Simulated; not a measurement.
# The cost of calculations on Cs3H3

Cs3H3 has 6 atoms, and is taken here as neutral and with spin multiplicity 1. A run at the CCSD(T)/def2-TZVPP level (150 basis functions) finished in 27 s, on 4 threads of an Intel Xeon at 2.5 GHz, building on an earlier run. Every run below took under a minute.

Neighbour distances: Cs–Cs 3.90 to 4.41 Å, Cs–H 2.69 to 3.03 Å. Single points, run with an electronic-structure code. Settings: no search from other starts; core potential; started from an earlier run. Each run used 4 threads of an Intel Xeon at 2.5 GHz.
- BLYP-D4 (def2-TZVP, 105 functions): 2.9 s; energy −62.11768 hartree, HOMO–LUMO gap 1.71 eV
- PBE-D4 (def2-TZVP, 105 functions; also forces): 2.7 s; energy −62.23010 hartree, HOMO–LUMO gap 1.80 eV, dipole 7.03 D
- r²SCAN-D4 (def2-TZVP, 105 functions): 3.7 s; energy −62.23892 hartree, HOMO–LUMO gap 2.33 eV
- PBE0-D4 (def2-TZVP, 105 functions): 2.8 s; energy −62.20998 hartree, HOMO–LUMO gap 3.11 eV
- PBE-QIDH (def2-TZVP, 105 functions; no frozen orbitals): 3.3 s; energy −62.00468 hartree
- CCSD(T) (def2-TZVPP, 150 functions; no frozen orbitals): 27 s; energy −61.81491 hartree, correlation energy −0.57355 hartree

No ratio to PBE-D4/def2-TZVP is drawn for the higher levels, since the runs differ in settings.

The CCSD(T)/def2-TZVPP run was launched with `dft run in.yaml --threads 4 --pin off --events-out ev --progress --plain --max-ram 3916MiB`.

Each time is the wall time of a single run on a shared host, where other jobs can slow it. The program was a development build of December 2026, and later builds may differ in speed. Results belong to these settings; their convergence is not shown here.
